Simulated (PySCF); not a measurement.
# The cost of calculations on C2H13BN2Si2

C2H13BN2Si2 (SMILES BNCCN([SiH3])[SiH3]) has 20 atoms, and is taken here as neutral and with spin multiplicity 1. A run at the B3LYP/def2-SVP level (171 basis functions) took 8.7 s in PySCF, on 1 thread of an Intel Xeon 6975P-C (Granite Rapids). Every run below took under a minute.

Neighbour distances include: Si–N 1.74 Å, C–N 1.44 Å, B–N 1.38 Å, C–C 1.54 Å. NMR calculation with field gradients and fields on a grid, run with PySCF 2.14.0 (with in-house routines). Settings: pcSseg-1 (198 functions); density fitting; continuum solvent, tetrahydrofuran. WP04 took 31 s on 1 thread of an Intel Xeon 6975P-C (Granite Rapids). Result: mean C shielding 116.0 ppm, mean H shielding 28.20 ppm, HOMO–LUMO gap 6.31 eV.

The geometry is the same as above. Single point, computed with PySCF 2.14.0 (with in-house routines). Settings: def2-SVP (171 functions); density fitting; continuum solvent, tetrahydrofuran. B3LYP took 8.7 s on 1 thread of an Intel Xeon 6975P-C (Granite Rapids). Result: energy −797.12511 hartree, HOMO–LUMO gap 6.58 eV, dipole 2.77 D.

Times are wall-clock times, each measured once on a shared host, where other jobs can slow it. The results hold for the settings shown, and need not be converged.
